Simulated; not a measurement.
# What HF and r²SCAN cost for C2H3KTe

C2H3KTe has 7 atoms, and is taken here as neutral and with spin multiplicity 1. A run at the r²SCAN-D4/def2-SVP level (93 basis functions) needed 3.6 s, on 2 threads of an Arm Neoverse V1.

Neighbour distances include: K–Te 3.41 Å, C–Te 1.91 Å, K–C 2.91 to 3.25 Å, C–C 1.30 Å. Single points, run with an electronic-structure code. Hardware for each run: 2 threads of an Arm Neoverse V1.

| Method | Basis | Energy (hartree) | Wall time | Notes |
| --- | --- | --- | --- | --- |
| r²SCAN-D4 | def2-SVP (93 functions) | −945.69823 | 3.6 s | no search from other starts; core potential |
| HF | STO-3G (53 functions) | −7216.56922 | 0.42 s |  |

No cost ratio is given, since the runs differ in settings.

The r²SCAN-D4/def2-SVP run was launched with `dft run input.yaml --threads 2 --pin off --max-ram 4350MiB --events-out events.jsonl --progress --plain --runs-dir runs`.

Each time is the wall time of a single run on a shared host, where other jobs can slow it. The times of the program are those of a development build of December 2026. Unless noted, its times include a search for a lower state from other starts. Results belong to these settings; their convergence is not shown here.
